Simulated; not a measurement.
# B2H2F2: results and run times by method

B2H2F2 has 6 atoms, and is taken here with a charge of +1 and with spin multiplicity 2. A run at the CCSD(T)/def2-TZVPP level (152 basis functions) needed 31 s, on 2 threads of an Arm Neoverse V2. Every run below took under a minute.

Neighbour distances: B–F 1.33 Å, B–B 1.71 Å, B–H 1.21 Å. Single points, computed with an electronic-structure code. Settings: unrestricted. Each run used 2 threads of an Arm Neoverse V2.

| Method | Basis | Energy (hartree) | Correlation energy (hartree) | Wall time | Notes |
| --- | --- | --- | --- | --- | --- |
| PBE-D4 | def2-TZVPP (152 functions) | −250.10253 | – | 1.8 s |  |
| r²SCAN-D4 | def2-TZVPP (152 functions) | −250.25459 | – | 4.0 s |  |
| B3LYP-D4 | def2-TZVPP (152 functions) | −250.38106 | – | 2.6 s |  |
| PBE0-D4 | def2-TZVPP (152 functions) | −250.10006 | – | 2.0 s |  |
| ωB97M-V | def2-TZVPP (152 functions) | −250.28402 | – | 7.5 s |  |
| B2PLYP | def2-TZVPP (152 functions) | −250.20742 | – | 3.6 s | 4 frozen orbitals |
| MP2 | def2-QZVPP (288 functions) | −249.94493 | −0.73028 | 11 s | 4 frozen orbitals |
| RPA@HSE06 | cc-pVDZ (66 functions) | −249.84928 | −0.77852 | 1.1 s | 4 frozen orbitals; no search from other starts |
| CCSD(T) | def2-TZVPP (152 functions) | −249.91772 | −0.71471 | 31 s | 4 frozen orbitals |

No ratio to PBE-D4/def2-TZVPP is drawn for the higher levels, because of different settings or searches for a lower state.

The CCSD(T)/def2-TZVPP run was launched with `dft run in.yaml --threads 2 --pin off --events-out ev --progress --plain --max-ram 4352MiB`.

Each time is the wall time of a single run on a host shared with other jobs, which makes it rough. The times of the program are those of a development build of December 2026. Unless noted, its times include a search for a lower state from other starts. The results hold for the settings shown, and need not be converged.
